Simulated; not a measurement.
# What HF and r²SCAN cost for CH6FNSn

CH6FNSn (SMILES FC[NH2+][SnH2-]) has 10 atoms, and is taken here as neutral and with spin multiplicity 1. A run at the r²SCAN-D4/def2-SVP level (98 basis functions) needed 1.5 s, on 2 threads of an Arm Neoverse V2. Every run below took under ten seconds.

Neighbour distances include: Sn–N 2.47 Å, C–F 1.38 Å, C–N 1.43 Å, Sn–H 1.79 Å. Single points, computed with an electronic-structure code. Each run used 2 threads of an Arm Neoverse V2.
- r²SCAN-D4 (def2-SVP, 98 functions; no search from other starts; core potential): 1.5 s; energy −410.41370 hartree
- HF (STO-3G, 48 functions): 0.30 s; energy −6155.90284 hartree

No ratio is drawn from the two times, since the runs differ in settings.

The r²SCAN-D4/def2-SVP run was launched with `dft run input.yaml --threads 2 --pin off --max-ram 4350MiB --events-out events.jsonl --progress --plain --runs-dir runs`.

Each time is the wall time of a single run on a host shared with other jobs, which makes it rough. The times of the program are those of a development build of December 2026. Unless noted, its times include a search for a lower state from other starts. The results hold for the settings shown, and need not be converged.
